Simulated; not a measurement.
# How long does MP2 take for In4O6?

In4O6 has 10 atoms, and is taken here as neutral and with spin multiplicity 1. A run at the MP2/def2-SVP level (188 basis functions) took 2.5 s, on 4 threads of an AMD EPYC 9R45 (Zen 5), building on an earlier run. Every run below took under a minute.

Neighbour distances: In–In 3.39 to 3.55 Å, In–O 2.02 to 2.57 Å, O–O 1.47 to 1.48 Å. Single points, computed with an electronic-structure code. Settings: no search from other starts; core potential; started from an earlier run. Each run used 4 threads of an AMD EPYC 9R45 (Zen 5).
- PBE-D4 (def2-TZVP, 386 functions; also forces): 4.0 s; energy −1211.62298 hartree, HOMO–LUMO gap 1.24 eV, dipole 1.34 D
- r²SCAN-D4 (def2-TZVP, 386 functions): 6.0 s; energy −1212.10042 hartree, HOMO–LUMO gap 1.53 eV
- BHLYP-D4 (def2-TZVP, 386 functions): 9.5 s; energy −1211.46073 hartree, HOMO–LUMO gap 4.80 eV
- PBE0-D4 (def2-TZVP, 386 functions): 8.5 s; energy −1211.53482 hartree, HOMO–LUMO gap 3.10 eV
- ωB97M-V (def2-TZVP, 386 functions): 18 s; energy −1211.69703 hartree, HOMO–LUMO gap 6.91 eV
- MP2 (def2-SVP, 188 functions; 22 frozen orbitals): 2.5 s; energy −1206.90549 hartree, correlation energy −1.44793 hartree

No ratio to PBE-D4/def2-TZVP is drawn for the higher levels, since the runs differ in settings.

The MP2/def2-SVP run was launched with `dft run in.yaml --threads 4 --pin off --events-out ev --progress --plain --max-ram 6963MiB`.

Each time is the wall time of a single run on a host shared with other jobs, which makes it rough. The times of the program are those of a development build of December 2026. Results belong to these settings; their convergence is not shown here.
